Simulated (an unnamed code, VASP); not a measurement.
# AlAs at 3 levels of theory: results, times and hardware

The system is a crystal of composition AlAs. A run at the HSE06 level (4 atoms, 6×6×2 k mesh) took 23 s in the unnamed code, on 4 threads of an Arm Neoverse N1.

Cell: 4 atoms, space group P6_3/mmc, edges of 4.205, 4.205 and 5.744 Å, angles of 90°, 90° and 120°, 21.98 Å³ per atom. Single points, computed with the unnamed code. Settings: no spin polarisation.

| Method | Basis | k mesh | Gap (eV) | Pressure (GPa) | Wall time | Hardware | Notes |
| --- | --- | --- | --- | --- | --- | --- | --- |
| PBE | PAW, 420 eV | 6×6×4 | none | – | 9.3 s | 4 threads, Arm Neoverse V2 | also bands on a path and Wannier functions |
| r²SCAN | PAW, 500 eV | 6×6×4 | none | 0.0 | 3.5 s | 4 threads, Arm Neoverse N1 | also forces and stress |
| HSE06 | PAW, 420 eV | 6×6×2 | none | 0.0 | 23 s | 4 threads, Arm Neoverse N1 | also forces and stress |

No ratio to PBE is drawn for r²SCAN or HSE06, since the runs differ in hardware and settings.

Starting cell: 4 atoms, space group P6_3/mmc, edges of 4.254, 4.254 and 5.743 Å, angles of 90°, 90° and 120°, 22.50 Å³ per atom. Relaxation of cell and atoms, computed with VASP 6.6.1. Settings: plane waves to 600 eV with PAW (Al, As); a 6×6×4 k mesh; no spin polarisation; r²SCAN with 1 MPI rank on an Intel Xeon Platinum 8375C (Ice Lake). Result: relaxed volume 21.97 Å³/atom, no gap.

r²SCAN includes a first step with PBE.

The HSE06 run was launched with `dft run input.yaml --threads 4 --pin off --max-ram 3686MiB --backend cpu --events-out ev --progress --plain --runs-dir out`.

Each time is the wall time of a single run on a host shared with other jobs, which makes it rough. The unnamed code was a development build of December 2026, and later builds may differ in speed. The 6×6×2 mesh is coarse, and a denser one would cost more. Results belong to these settings; their convergence is not shown here.
